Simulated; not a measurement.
# The cost of calculations on CH4CaGeSi

CH4CaGeSi has 8 atoms, and is taken here as neutral and with spin multiplicity 1. A run at the r²SCAN-D4/def2-SVP level (108 basis functions) needed 3.0 s, on 2 threads of an Arm Neoverse V1.

Neighbour distances include: Ca–Ge 2.77 Å, Ge–C 1.88 Å, Ca–Si 2.71 Å, Si–C 1.82 Å. Single points, computed with an electronic-structure code. Each run used 2 threads of an Arm Neoverse V1.
- r²SCAN-D4 (def2-SVP, 108 functions; no search from other starts): 3.0 s; energy −3083.94403 hartree
- HF (STO-3G, 49 functions): 0.28 s; energy −3046.89247 hartree

No cost ratio is given, since the runs differ in settings.

The r²SCAN-D4/def2-SVP run was launched with `dft run input.yaml --threads 2 --pin off --max-ram 4350MiB --events-out events.jsonl --progress --plain --runs-dir runs`.

Each time is the wall time of a single run on a shared host, where other jobs can slow it. The program was a development build of December 2026, and later builds may differ in speed. Unless noted, its times include a search for a lower state from other starts. Results belong to these settings; their convergence is not shown here.
